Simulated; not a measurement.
# The cost of calculations on C4H3FS

C4H3FS has 9 atoms, and is taken here with a charge of −1 and with spin multiplicity 2. A run at the PBE0-DH/cc-pVTZ-DK level (226 basis functions) needed 14 s, on 4 threads of an Arm Neoverse V1.

Neighbour distances: C–S 1.71 to 1.72 Å, C–F 1.32 Å, C–C 1.36 to 1.42 Å, C–H 1.08 Å. Single point with forces, run with an electronic-structure code. Settings: cc-pVTZ-DK (226 functions); unrestricted. r²SCAN took 11 s on 4 threads of an Arm Neoverse V1. Result: energy −653.36532 hartree.

Another geometry was used too. Neighbour distances: C–S 1.69 to 1.73 Å, C–F 1.23 Å, C–C 1.30 to 1.42 Å, C–H 1.18 to 1.21 Å. The geometry need not be a minimum. Single point, run with an electronic-structure code. Settings: cc-pVTZ-DK (226 functions); unrestricted. PBE0-DH (10 frozen orbitals) took 14 s on 4 threads of an Arm Neoverse V1. Result: energy −653.02126 hartree.

The PBE0-DH run was launched with `dft run in.yaml --threads 4 --pin off --events-out ev --progress --plain --max-ram 10444MiB`.

Each time is the wall time of a single run on a shared host, where other jobs can slow it. The times of the program are those of a development build of December 2026. Unless noted, its times include a search for a lower state from other starts. Results belong to these settings; their convergence is not shown here.
